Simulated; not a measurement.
# How long does CCSD(T) take for NbSeCl3?

NbSeCl3 has 5 atoms, and is taken here as neutral and with spin multiplicity 1. A run at the CCSD(T)/def2-SVP level (117 basis functions) needed 14 s, on 4 threads of an Arm Neoverse V2, building on an earlier run. Every run below took under a minute.

Neighbour distances: Nb–Se 2.25 Å, Nb–Cl 2.27 Å. Single points, computed with an electronic-structure code. Settings: no search from other starts; core potential; started from an earlier run. Each run used 4 threads of an Arm Neoverse V2.

| Method | Basis | Energy (hartree) | Correlation energy (hartree) | HOMO–LUMO gap (eV) | Dipole (D) | Wall time | Notes |
| --- | --- | --- | --- | --- | --- | --- | --- |
| PBE-D4 | def2-TZVP (199 functions) | −3838.56788 | – | 2.84 | 0.43 | 2.9 s | also forces |
| revPBE-D4 | def2-TZVP (199 functions) | −3839.06910 | – | 2.85 | – | 2.8 s |  |
| B97M-V | def2-TZVP (199 functions) | −3838.66319 | – | 3.17 | – | 11 s |  |
| r²SCAN-D4 | def2-TZVP (199 functions) | −3839.38891 | – | 3.12 | – | 6.5 s |  |
| BHLYP-D4 | def2-TZVP (199 functions) | −3839.32013 | – | 6.39 | – | 5.5 s |  |
| PBE0-D4 | def2-TZVP (199 functions) | −3838.70034 | – | 4.61 | – | 4.6 s |  |
| r²SCANh-D4 | def2-TZVP (199 functions) | −3839.35597 | – | 3.79 | – | 8.5 s |  |
| PBE-QIDH | def2-TZVP (199 functions) | −3838.04632 | – | – | – | 8.5 s | 24 frozen orbitals |
| MP2 | def2-TZVP (199 functions) | −3836.24351 | −1.25728 | – | – | 4.3 s | 24 frozen orbitals |
| RPA@PBE | def2-TZVP (199 functions) | −3836.75757 | −1.85815 | – | – | 6.0 s | 24 frozen orbitals |
| CCSD(T) | def2-SVP (117 functions) | −3835.21947 | −1.01864 | – | – | 14 s | 24 frozen orbitals |

No ratio to PBE-D4/def2-TZVP is drawn for the higher levels, since the runs differ in settings.

The CCSD(T)/def2-SVP run was launched with `dft run in.yaml --threads 4 --pin off --events-out ev --progress --plain --max-ram 3916MiB`.

Times are wall-clock times, each measured once on a shared host, where other jobs can slow it. The program was a development build of December 2026, and later builds may differ in speed. Results belong to these settings; their convergence is not shown here.
